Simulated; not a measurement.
C8H4N2O5W: results and run times by method

C8H4N2O5W has 20 atoms, and is taken here as neutral and with spin multiplicity 1. A run at the RPA@PBE/def2-SVP level (262 basis functions) took 26 s, on 4 threads of an Arm Neoverse V2, building on an earlier run.

Neighbour distances include: W–C 2.04 to 2.23 Å, C–O 1.16 to 1.17 Å, C–N 1.37 to 1.39 Å, C–C 1.37 Å. Single points, computed with an electronic-structure code. Settings: no search from other starts; core potential. Each one ran with 4 threads of an Arm Neoverse V2.

Method     Basis                        Energy (hartree)  Correlation energy (hartree)  HOMO–LUMO gap (eV)  Dipole (D)  Wall time  Notes
PBE-D4     def2-SVP (262 functions)     −858.74911        –                             2.90                –           7.0 s      started from an earlier run
r²SCAN-D4  def2-TZVP (529 functions)    −860.09858        –                             3.08                –           29 s       started from an earlier run
HF         def2-mTZVPP (376 functions)  −855.20843        –                             –                   8.08        12 s       density fitting; also forces
PBE0-D4    def2-SVP (262 functions)     −858.64953        –                             4.49                –           14 s       started from an earlier run
MP2        def2-SVP (262 functions)     −856.99848        −2.67719                      –                   –           13 s       15 frozen orbitals; started from an earlier run
RPA@PBE    def2-SVP (262 functions)     −857.99312        −3.84478                      –                   –           26 s       15 frozen orbitals; started from an earlier run

No ratio to PBE-D4/def2-SVP is drawn for the higher levels, because of different settings or a start from an earlier run.

The RPA@PBE/def2-SVP run was launched with:
    dft run in.yaml --threads 4 --pin off --events-out ev --progress --plain --max-ram 6963MiB

Times are wall-clock times, each measured once on a host shared with other jobs, which makes it rough. The times of the program are those of a development build of December 2026. The results hold for the settings shown, and need not be converged.
